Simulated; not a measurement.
# GeNHOBrF: results and run times by method

GeNHOBrF (SMILES [NH-][O+]=[Ge]([F])[Br]) has 6 atoms, and is taken here as neutral and with spin multiplicity 1. A run at the r²SCAN-D4/def2-SVP level (111 basis functions) needed 2.7 s, on 2 threads of an Arm Neoverse V1. Every run below took under ten seconds.

Neighbour distances include: Ge–Br 2.46 Å, Ge–F 1.82 Å, Ge–O 2.24 Å, N–O 1.23 Å. Single points, run with an electronic-structure code. Each run used 2 threads of an Arm Neoverse V1.

| Method | Basis | Energy (hartree) | Wall time | Notes |
| --- | --- | --- | --- | --- |
| r²SCAN-D4 | def2-SVP (111 functions) | −4880.68173 | 2.7 s | no search from other starts |
| HF | STO-3G (52 functions) | −4822.54405 | 0.40 s |  |

No ratio is drawn from the two times, since the runs differ in settings.

The r²SCAN-D4/def2-SVP run was launched with `dft run input.yaml --threads 2 --pin off --max-ram 4350MiB --events-out events.jsonl --progress --plain --runs-dir runs`.

Times are wall-clock times, each measured once on a host shared with other jobs, which makes it rough. The times of the program are those of a development build of December 2026. Unless noted, its times include a search for a lower state from other starts. The results hold for the settings shown, and need not be converged.
